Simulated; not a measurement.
What r²SCAN and CCSD(T) cost for GeSi3H10S

GeSi3H10S (SMILES [SiH3][Si]([SiH3])(S)[GeH3]) has 15 atoms, and is taken here as neutral and with spin multiplicity 1. A run at the CCSD(T)/def2-SVP level (154 basis functions) needed 38 s, on 2 threads of an Intel Xeon at 2.7 GHz. Every run below took under a minute.

Neighbour distances include: Ge–Si 2.40 Å, Si–S 2.18 Å, Si–Si 2.35 Å, Ge–H 1.54 to 1.55 Å. Single points, computed with an electronic-structure code. Each one ran with 2 threads of an Intel Xeon at 2.7 GHz.

Method   Basis                       Energy (hartree)  Correlation energy (hartree)  Wall time  Notes
MP2      def2-TZVPP (356 functions)  −3346.41055       −0.82343                      21 s       29 frozen orbitals
CCSD(T)  def2-SVP (154 functions)    −3345.65548       −0.77918                      38 s       29 frozen orbitals

No cost ratio is given, since the runs differ in settings.

Another geometry was used too. Neighbour distances include: Ge–Si 2.38 Å, Si–S 2.20 Å, Si–Si 2.34 to 2.35 Å, Ge–H 1.50 to 1.51 Å. Single point, computed with an electronic-structure code. Settings: def2-SVP (154 functions); no search from other starts. r²SCAN-D4 took 3.3 s on 2 threads of an Intel Xeon at 2.7 GHz. Result: energy −3348.93235 hartree, HOMO–LUMO gap 4.64 eV.

The CCSD(T)/def2-SVP run was launched with:
    dft run input.yaml --threads 2 --pin off --max-ram 5220MiB --events-out events.jsonl --progress --plain --runs-dir runs

Times are wall-clock times, each measured once on a shared host, where other jobs can slow it. The times of the program are those of a development build of December 2026. Unless noted, its times include a search for a lower state from other starts. Results belong to these settings; their convergence is not shown here.
